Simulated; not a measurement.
Timings for Mg15HO16: PBE, HSE06 and more

The system is a supercell of composition Mg15HO16 with a charge of −1 per cell. A run at the HSE06 level (32 atoms, 1×1×1 shifted k mesh) took 4.6 s, on one NVIDIA H100 GPU and 2 threads of an AMD EPYC 7R13 (Zen 3), building on an earlier run.

Cell: 32 atoms, edges of 7.369 Å, angles of 109.5°, 9.63 Å³ per atom. Single points with forces, run with an electronic-structure code. Settings: a 1×1×1 shifted k mesh; no spin polarisation.

Method  Basis                         Gap (eV)  Largest force (eV/Å)  Wall time  Hardware                                            Notes
LDA     PAW (an earlier set), 420 eV  6.33      0.398                 2.5 s      1 × NVIDIA H100 + 2 threads, AMD EPYC 7R13 (Zen 3)
PBE     PAW (an earlier set), 420 eV  6.44      0.004                 0.97 s     8 threads, Intel Xeon 6975P-C (Granite Rapids)      started from an earlier run; also populations and analysis of states
r²SCAN  PAW (an earlier set), 500 eV  7.26      0.389                 2.2 s      1 × NVIDIA H100 + 2 threads, AMD EPYC 7R13 (Zen 3)
HSE06   PAW (an earlier set), 420 eV  8.28      0.554                 4.6 s      1 × NVIDIA H100 + 2 threads, AMD EPYC 7R13 (Zen 3)  started from an earlier run; also populations and analysis of states

No ratio to PBE is drawn for r²SCAN or HSE06, since the runs differ in hardware and settings. The gap is 1.84 eV wider with HSE06 than with PBE. A busy host probably lengthened the run of r²SCAN.

Times are wall-clock times, each measured once on a shared host, where other jobs can slow it. Other jobs may have used the GPU too. The times of the program are those of a development build of December 2026. Gaps lie between the cell's highest filled and lowest empty level on the k mesh. The 1×1×1 mesh is coarse, and a denser one would cost more. Results belong to these settings; their convergence is not shown here.
